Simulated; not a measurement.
# C3H4F: results and run times by method

C3H4F has 8 atoms, and is taken here with a charge of +1 and with spin multiplicity 1. A run at the CCSD(T)/def2-TZVPP level (180 basis functions) needed 66 s, on 2 threads of an Arm Neoverse N1. Every run below took under five minutes.

Neighbour distances: C–C 1.35 to 1.36 Å, F–H 0.93 Å, C–H 1.08 Å. No bond of normal length joins C3H3 and HF, which come within 2.60 Å. Single points, run with an electronic-structure code. Settings: def2-TZVPP (180 functions). Hardware for each run: 2 threads of an Arm Neoverse N1.
- PBE-D4: 2.3 s; energy −216.02664 hartree
- r²SCAN-D4: 4.3 s; energy −216.16283 hartree
- B3LYP-D4: 3.5 s; energy −216.28850 hartree
- PBE0-D4: 3.3 s; energy −216.04092 hartree, HOMO–LUMO gap 8.98 eV
- ωB97M-V: 11 s; energy −216.20254 hartree
- CCSD(T) (4 frozen orbitals): 66 s; energy −215.87015 hartree, correlation energy −0.74262 hartree

With matching settings and hardware, r²SCAN-D4 took about 1.9 times as long as PBE-D4, ωB97M-V about 4.8 times and CCSD(T) about 29 times.

The CCSD(T) run was launched with `dft run in.yaml --threads 2 --pin off --events-out ev --progress --plain --max-ram 4352MiB`.

Times are wall-clock times, each measured once on a host shared with other jobs, which makes it rough. The program was a development build of December 2026, and later builds may differ in speed. Unless noted, its times include a search for a lower state from other starts. Results belong to these settings; their convergence is not shown here.
